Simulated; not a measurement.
The cost of calculations on C3H11B2NS

C3H11B2NS (SMILES CBNB(C)SC) has 18 atoms, and is taken here as neutral and with spin multiplicity 3, which need not be its ground state. A run at the CCSD(T)/def2-SVP level (157 basis functions) took 4.3 min, on 4 threads of an Arm Neoverse V1.

Neighbour distances include: C–S 1.81 Å, B–S 1.94 Å, B–N 1.43 to 1.52 Å, B–C 1.57 to 1.58 Å. Single points, computed with an electronic-structure code. Settings: unrestricted. Each run used 4 threads of an Arm Neoverse V1.

Method   Basis                       Energy (hartree)  Correlation energy (hartree)  Wall time  Notes
MP2      def2-TZVPP (382 functions)  −622.53113        −1.09929                      36 s       11 frozen orbitals
CCSD(T)  def2-SVP (157 functions)    −622.05483        −1.00709                      4.3 min    11 frozen orbitals

No cost ratio is given, since the runs differ in settings.

The CCSD(T)/def2-SVP run was launched with:
    dft run input.yaml --threads 4 --pin off --max-ram 7830MiB --events-out events.jsonl --progress --plain --runs-dir runs

Times are wall-clock times, each measured once on a host shared with other jobs, which makes it rough. The program was a development build of December 2026, and later builds may differ in speed. Unless noted, its times include a search for a lower state from other starts. The results hold for the settings shown, and need not be converged.
